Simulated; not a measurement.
# What r²SCAN and CCSD(T) cost for C5H3BrO2S

C5H3BrO2S (SMILES O=C(O)c1ccsc1Br) has 12 atoms, and is taken here as neutral and with spin multiplicity 1. A run at the CCSD(T)/def2-SVP level (163 basis functions) finished in 89 s, on 4 threads of an Arm Neoverse V1.

Neighbour distances include: C–Br 1.86 Å, C–S 1.72 Å, C–O 1.21 to 1.33 Å, C–C 1.36 to 1.48 Å. Single points, computed with an electronic-structure code. Hardware for each run: 4 threads of an Arm Neoverse V1.

| Method | Basis | Energy (hartree) | Correlation energy (hartree) | Wall time | Notes |
| --- | --- | --- | --- | --- | --- |
| MP2 | def2-TZVPP (349 functions) | −3312.59333 | −1.69438 | 18 s | 21 frozen orbitals |
| CCSD(T) | def2-SVP (163 functions) | −3311.49699 | −1.45136 | 89 s | 21 frozen orbitals |

No cost ratio is given, since the runs differ in settings.

Another geometry was used too. Neighbour distances include: C–Br 1.87 Å, C–S 1.72 to 1.73 Å, C–O 1.21 to 1.34 Å, C–C 1.35 to 1.47 Å. Single point, run with an electronic-structure code. Settings: def2-SVP (163 functions); no search from other starts. r²SCAN-D4 took 3.3 s on 4 threads of an Arm Neoverse V1. Result: energy −3314.23660 hartree.

The CCSD(T)/def2-SVP run was launched with `dft run input.yaml --threads 4 --pin off --max-ram 7830MiB --events-out events.jsonl --progress --plain --runs-dir runs`.

Times are wall-clock times, each measured once on a host shared with other jobs, which makes it rough. The times of the program are those of a development build of December 2026. Unless noted, its times include a search for a lower state from other starts. Results belong to these settings; their convergence is not shown here.
